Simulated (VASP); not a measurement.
# The cost of calculations on NaB

The system is a crystal of composition NaB. A relaxation of cell and atoms at the r²SCAN level (2 atoms, 13×13×10 k mesh) finished in 19 min in VASP, with 1 MPI rank on an Intel Xeon.

Starting cell: 2 atoms, space group P4/mmm, edges of 3.060, 3.060 and 4.131 Å, angles of 90°, 19.34 Å³ per atom. Relaxations of cell and atoms, computed with VASP 6.6.1. Settings: no spin polarisation.
- PBEsol (plane waves to 500 eV with PAW (B, Na_pv); 8×8×6 mesh): 2.6 min with 1 MPI rank on an Intel Xeon Platinum 8259CL (Cascade Lake); relaxed volume 12.82 Å³/atom, no gap
- r²SCAN (plane waves to 550 eV with PAW (B, Na_pv); 13×13×10 mesh): 19 min with 1 MPI rank on an Intel Xeon; relaxed volume 12.94 Å³/atom, no gap

No ratio is drawn from the two times, since the runs differ in hardware and settings. The time of r²SCAN includes a first relaxation with PBE, which took 2.2 min.

Each step of the r²SCAN run was launched with `mpirun -np 1 vasp_std > vasp.out`.

Times are wall-clock times, each measured once on a shared host, where other jobs can slow it. Results belong to these settings; their convergence is not shown here.
